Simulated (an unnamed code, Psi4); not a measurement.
# SnF4: results and run times by method

SnF4 has 5 atoms, and is taken here with a charge of +1 and with spin multiplicity 2. A run at the CCSD(T)/def2-SVP level (82 basis functions) took 70 s in the unnamed code, on 1 thread of an Arm Neoverse V2.

Neighbour distances: Sn–F 1.88 to 2.02 Å. Single points, computed with the unnamed code. Settings: def2-SVP (82 functions); unrestricted; core potential. Each run used 1 thread of an Arm Neoverse V2.

| Method | Energy (hartree) | Correlation energy (hartree) | Wall time | Notes |
| --- | --- | --- | --- | --- |
| PBE | −612.58331 | – | 5.4 s |  |
| SVWN5 | −610.08900 | – | 3.9 s |  |
| r²SCAN | −612.85856 | – | 12 s |  |
| HF | −610.35176 | – | 9.3 s |  |
| B3LYP | −612.99973 | – | 5.4 s |  |
| PBE0-D4 | −612.56011 | – | 6.0 s |  |
| ωB97M-V | −612.78222 | – | 23 s |  |
| B2PLYP | −612.37510 | – | 11 s | 8 frozen orbitals |
| MP2 | −611.18175 | −0.82999 | 5.7 s | 8 frozen orbitals |
| RPA@PBE | −611.54924 | −1.29980 | 9.0 s | 8 frozen orbitals |
| CCSD(T) | −611.22555 | −0.87379 | 70 s | 8 frozen orbitals |

No ratio to PBE is drawn for the higher levels, because of different settings or searches for a lower state. MP2 gives 95 % of the correlation energy of CCSD(T). The T1 diagnostic reaches 0.045, so coupled cluster is less dependable here than usual.

Another geometry was used too. Neighbour distances: Sn–F 1.88 Å. Single points, run with Psi4 1.11. Settings: def2-SVP (82 functions); unrestricted; core potential.

| Method | Energy (hartree) | Notes |
| --- | --- | --- |
| PBE | −612.56508 | also forces |
| r²SCAN | −612.83657 | also forces |
| BHLYP | −612.64576 | also forces |
| B2PLYP | −612.31362 | 8 frozen orbitals; density fitting for correlation |

No ratio to PBE is drawn for r²SCAN, BHLYP or B2PLYP, since the runs differ in hardware or settings.

The CCSD(T) run was launched with `dft run run.yaml --threads 1 --pin off --max-ram 3480MiB --events-out events.jsonl --progress --plain --runs-dir runs`.

Times are wall-clock times, each measured once on a host shared with other jobs, which makes it rough. The times of the unnamed code are those of a development build of December 2026. Unless noted, its times include a search for a lower state from other starts. The results hold for the settings shown, and need not be converged.
